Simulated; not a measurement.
# How long does CCSD(T) take for C3H9NO?

C3H9NO (SMILES CNC(C)O) has 14 atoms, and is taken here as neutral and with spin multiplicity 1. A run at the CCSD(T)/def2-TZVPP level (281 basis functions) finished in 3.8 min, on 4 threads of an Arm Neoverse V2. Every run below took under five minutes.

Neighbour distances include: C–O 1.41 Å, C–N 1.45 Å, C–C 1.51 Å, O–H 0.96 Å. Single points, computed with an electronic-structure code. Each run used 4 threads of an Arm Neoverse V2.

| Method | Basis | Energy (hartree) | Correlation energy (hartree) | HOMO–LUMO gap (eV) | Dipole (D) | Wall time | Notes |
| --- | --- | --- | --- | --- | --- | --- | --- |
| PBE-D4 | def2-TZVPP (281 functions) | −249.49823 | – | 5.70 | 1.32 | 2.5 s | also forces |
| r²SCAN-D4 | def2-TZVPP (281 functions) | −249.66313 | – | 6.72 | 1.35 | 4.5 s | also forces |
| PBE0-D4 | def2-TZVPP (281 functions) | −249.52219 | – | 7.94 | – | 2.6 s |  |
| ωB97M-V | def2-TZVPP (281 functions) | −249.68992 | – | 11.73 | 1.40 | 11 s | also forces |
| ωB97X-V | def2-TZVPP (281 functions) | −249.73030 | – | 12.25 | – | 7.0 s |  |
| B2PLYP | def2-TZVPP (281 functions) | −249.59672 | – | – | – | 5.5 s | 5 frozen orbitals |
| MP2 | def2-QZVPP (555 functions) | −249.30918 | −1.05131 | – | – | 27 s | 5 frozen orbitals |
| CCSD(T) | def2-TZVPP (281 functions) | −249.31051 | −1.06466 | – | – | 3.8 min | 5 frozen orbitals |

On like hardware and at like settings, r²SCAN-D4/def2-TZVPP took about 1.8 times as long as PBE-D4/def2-TZVPP, and ωB97M-V/def2-TZVPP about 4.1 times. No ratio to PBE-D4/def2-TZVPP is drawn for the other higher levels, since the runs differ in settings.

The CCSD(T)/def2-TZVPP run was launched with `dft run in.yaml --threads 4 --pin off --events-out ev --progress --plain --max-ram 10444MiB`.

Times are wall-clock times, each measured once on a host shared with other jobs, which makes it rough. The program was a development build of December 2026, and later builds may differ in speed. Unless noted, its times include a search for a lower state from other starts. Results belong to these settings; their convergence is not shown here.
